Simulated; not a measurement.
# VSi62C64: results and run times by method

The system is a supercell of composition VSi62C64. A run at the HSE06 level (127 atoms, 1×1×1 shifted k mesh) took 72 s, on one NVIDIA H100 GPU and 4 threads of an AMD EPYC 7R13 (Zen 3), building on an earlier run.

Cell: 127 atoms, edges of 12.388 Å, angles of 60°, 10.58 Å³ per atom. Single points with forces, run with an electronic-structure code. Settings: spin-polarised; total moment held. Hardware for each run: one NVIDIA H100 GPU and 4 threads of an AMD EPYC 7R13 (Zen 3).

| Method | Basis | k mesh | Gap (eV) | Largest force (eV/Å) | Net moment (μB) | Wall time | Notes |
| --- | --- | --- | --- | --- | --- | --- | --- |
| PBE | PAW (an earlier set), 420 eV | 1×1×1 shifted | 0.70 | 0.009 | 1.00 | 3.2 s | started from an earlier run |
| r²SCAN | PAW (an earlier set), 500 eV | 2×2×2 shifted | 1.10 | 0.319 | 1.00 | 11 s |  |
| HSE06 | PAW (an earlier set), 420 eV | 1×1×1 shifted | – | 0.564 | – | 72 s | started from an earlier run; also populations, field gradients and analysis of states |

No ratio to PBE is drawn for r²SCAN or HSE06, since the runs differ in settings. At one k point in this cell, the results of HSE06 may be off.

Each time is the wall time of a single run on a shared host, where other jobs can slow it. Other jobs may have used the GPU too. The times of the program are those of a development build of December 2026. With spin, its times can include a search for a lower state. Gaps lie between the cell's highest filled and lowest empty level on the k mesh. Some runs may not have reached the lowest state. The results hold for the settings shown, and need not be converged.
